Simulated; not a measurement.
# The cost of calculations on C3H2BrF

C3H2BrF (SMILES FC1=C(Br)C1) has 7 atoms, and is taken here as neutral and with spin multiplicity 1. A run at the CCSD(T)/def2-TZVPP level (200 basis functions) needed 1.8 min, on 4 threads of an Arm Neoverse V1. Every run below took under five minutes.

Neighbour distances: C–Br 1.83 Å, C–F 1.30 Å, C–C 1.28 to 1.53 Å, C–H 1.09 Å. Single points, run with an electronic-structure code. Each run used 4 threads of an Arm Neoverse V1.

| Method | Basis | Energy (hartree) | Correlation energy (hartree) | HOMO–LUMO gap (eV) | Dipole (D) | Wall time | Notes |
| --- | --- | --- | --- | --- | --- | --- | --- |
| PBE-D4 | def2-TZVPP (200 functions) | −2788.87627 | – | 4.85 | 0.66 | 2.1 s | also forces |
| r²SCAN-D4 | def2-TZVPP (200 functions) | −2789.36869 | – | 5.30 | 0.74 | 4.5 s | also forces |
| B3LYP-D4 | def2-TZVPP (200 functions) | −2789.52825 | – | 6.56 | 0.76 | 3.9 s | also forces |
| PBE0-D4 | def2-TZVPP (200 functions) | −2788.96727 | – | 7.07 | – | 2.6 s |  |
| ωB97X-V | def2-TZVPP (200 functions) | −2789.18789 | – | 11.59 | – | 6.5 s |  |
| B2PLYP | def2-TZVPP (200 functions) | −2788.95254 | – | – | – | 4.7 s | 13 frozen orbitals |
| MP2 | def2-QZVPP (377 functions) | −2788.00724 | −1.36553 | – | – | 17 s | 13 frozen orbitals |
| CCSD(T) | def2-TZVPP (200 functions) | −2787.63420 | −1.05099 | – | – | 1.8 min | 13 frozen orbitals |

On like hardware and at like settings, r²SCAN-D4/def2-TZVPP took about 2.1 times as long as PBE-D4/def2-TZVPP, and B3LYP-D4/def2-TZVPP about 1.8 times. No ratio to PBE-D4/def2-TZVPP is drawn for the other higher levels, since the runs differ in settings.

The CCSD(T)/def2-TZVPP run was launched with `dft run in.yaml --threads 4 --pin off --events-out ev --progress --plain --max-ram 10444MiB`.

Times are wall-clock times, each measured once on a shared host, where other jobs can slow it. The times of the program are those of a development build of December 2026. Unless noted, its times include a search for a lower state from other starts. The results hold for the settings shown, and need not be converged.
